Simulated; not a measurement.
# What HF and r²SCAN cost for C4H9BeCl

C4H9BeCl (SMILES C[C](C)(C)[Be][Cl]) has 15 atoms, and is taken here as neutral and with spin multiplicity 1. A run at the r²SCAN-D4/def2-SVP level (128 basis functions) finished in 2.9 s, on 2 threads of an Arm Neoverse V1. Every run below took under ten seconds.

Neighbour distances: Be–Cl 1.75 Å, C–C 1.54 Å, Be–C 1.77 Å, C–H 1.09 Å. Single points, run with an electronic-structure code. Each run used 2 threads of an Arm Neoverse V1.
- r²SCAN-D4 (def2-SVP, 128 functions; no search from other starts): 2.9 s; energy −632.44117 hartree
- HF (STO-3G, 43 functions): 0.24 s; energy −623.98529 hartree

No ratio is drawn from the two times, since the runs differ in settings.

The r²SCAN-D4/def2-SVP run was launched with `dft run input.yaml --threads 2 --pin off --max-ram 4350MiB --events-out events.jsonl --progress --plain --runs-dir runs`.

Each time is the wall time of a single run on a shared host, where other jobs can slow it. The program was a development build of December 2026, and later builds may differ in speed. Unless noted, its times include a search for a lower state from other starts. The results hold for the settings shown, and need not be converged.
